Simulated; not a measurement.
# The cost of calculations on CH3AlGaSi

CH3AlGaSi has 7 atoms, and is taken here as neutral and with spin multiplicity 2. A run at the r²SCAN-D4/def2-SVP level (97 basis functions) needed 5.1 s, on 2 threads of an Intel Xeon Platinum 8375C (Ice Lake). Every run below took under a minute.

Neighbour distances: Ga–C 2.03 Å, Al–Si 2.38 Å, Al–C 1.90 Å, Si–H 1.57 Å. No bond of normal length joins CHAlGaSi, H and H, which come within 0.82 Å. Single points, run with an electronic-structure code. Settings: unrestricted. Hardware for each run: 2 threads of an Intel Xeon Platinum 8375C (Ice Lake).
- r²SCAN-D4 (def2-SVP, 97 functions; no search from other starts): 5.1 s; energy −2495.93263 hartree
- HF (STO-3G, 44 functions): 29 s; energy −2464.49021 hartree

No cost ratio is given, since the runs differ in settings. ⟨S²⟩ of the unrestricted determinant reaches 2.65, against 0.75 for a pure spin state.

The r²SCAN-D4/def2-SVP run was launched with `dft run input.yaml --threads 2 --pin off --max-ram 4350MiB --events-out events.jsonl --progress --plain --runs-dir runs`.

Times are wall-clock times, each measured once on a host shared with other jobs, which makes it rough. The program was a development build of December 2026, and later builds may differ in speed. Unless noted, its times include a search for a lower state from other starts. Results belong to these settings; their convergence is not shown here.
